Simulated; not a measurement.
# How long does r²SCAN take for SiPNH4F?

SiPNH4F (SMILES F[SiH2][N]P) has 8 atoms, and is taken here as neutral and with spin multiplicity 2. A run at the r²SCAN-D4/def2-SVP level (84 basis functions) took 1.9 s, on 1 thread of an AMD EPYC 9R45 (Zen 5).

Neighbour distances include: Si–F 1.61 Å, P–N 1.58 Å, Si–N 1.71 Å, P–H 1.41 to 1.42 Å. Single points, run with an electronic-structure code. Settings: unrestricted. Each one ran with 1 thread of an AMD EPYC 9R45 (Zen 5).

| Method | Basis | Energy (hartree) | Wall time | Notes |
| --- | --- | --- | --- | --- |
| r²SCAN-D4 | def2-SVP (84 functions) | −787.41543 | 1.9 s | no search from other starts |
| HF | STO-3G (32 functions) | −776.58739 | 0.20 s |  |

No cost ratio is given, since the runs differ in settings.

The r²SCAN-D4/def2-SVP run was launched with `dft run input.yaml --threads 1 --pin off --max-ram 2610MiB --events-out events.jsonl --progress --plain --runs-dir runs`.

Each time is the wall time of a single run on a host shared with other jobs, which makes it rough. The program was a development build of December 2026, and later builds may differ in speed. Unless noted, its times include a search for a lower state from other starts. Results belong to these settings; their convergence is not shown here.
